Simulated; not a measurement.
# C48H26S2: results and run times by method

C48H26S2 has 76 atoms, and is taken here with a charge of −1 and with spin multiplicity 2. A run at the PBE0-D4/def2-SVP level (838 basis functions) finished in 14 s, on one NVIDIA H100 GPU and 4 threads of an AMD EPYC 7R13 (Zen 3). Every run below took under a minute.

Neighbour distances: C–S 1.69 to 1.77 Å, C–C 1.23 to 1.42 Å, S–H 1.36 to 1.37 Å, C–H 1.10 Å. Single points, computed with an electronic-structure code. Settings: def2-SVP (838 functions); unrestricted; no search from other starts; density fitting. Hardware for each run: one NVIDIA H100 GPU and 4 threads of an AMD EPYC 7R13 (Zen 3).
- PBE-D4 (started from an earlier run): 9.5 s; energy −2636.80902 hartree
- PBE0-D4: 14 s; energy −2636.97206 hartree

No ratio is drawn from the two times, since the runs differ in settings.

The PBE0-D4 run was launched with `dft run in.yaml --threads 4 --pin off --events-out ev --progress --plain --max-ram 41984MiB --backend cuda --devices 0, --max-vram 37GiB`.

Times are wall-clock times, each measured once on a host shared with other jobs, which makes it rough. Other jobs may have used the GPU too. The times of the program are those of a development build of December 2026. Results belong to these settings; their convergence is not shown here.
